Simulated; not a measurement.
How long does CCSD(T) take for Hf2S4?

Hf2S4 has 6 atoms, and is taken here as neutral and with spin multiplicity 1. A run at the CCSD(T)/def2-SVP level (136 basis functions) took 28 s, on 4 threads of an Arm Neoverse V2, building on an earlier run. Every run below took under a minute.

Neighbour distances: Hf–Hf 2.86 Å, Hf–S 2.24 to 2.57 Å. Single points, computed with an electronic-structure code. Settings: no search from other starts; core potential; started from an earlier run. Hardware for each run: 4 threads of an Arm Neoverse V2.

Method     Basis                      Energy (hartree)  Correlation energy (hartree)  HOMO–LUMO gap (eV)  Wall time  Notes
PBE-D4     def2-TZVP (228 functions)  −1688.52178       –                             1.20                3.4 s
r²SCAN-D4  def2-TZVP (228 functions)  −1689.08711       –                             1.52                11 s
PBE0-D4    def2-TZVP (228 functions)  −1688.56683       –                             2.76                8.0 s
ωB97X-V    def2-TZVP (228 functions)  −1688.81792       –                             6.63                16 s
MP2        def2-TZVP (228 functions)  −1686.64512       −1.25875                      –                   4.5 s      20 frozen orbitals
RPA@PBE    def2-TZVP (228 functions)  −1687.19309       −1.92067                      –                   9.5 s      20 frozen orbitals
CCSD(T)    def2-SVP (136 functions)   −1685.83042       −1.02282                      –                   28 s       20 frozen orbitals

No ratio to PBE-D4/def2-TZVP is drawn for the higher levels, because of different settings or a start from an earlier run.

The CCSD(T)/def2-SVP run was launched with:
    dft run in.yaml --threads 4 --pin off --events-out ev --progress --plain --max-ram 4787MiB

Each time is the wall time of a single run on a shared host, where other jobs can slow it. The program was a development build of December 2026, and later builds may differ in speed. Results belong to these settings; their convergence is not shown here.
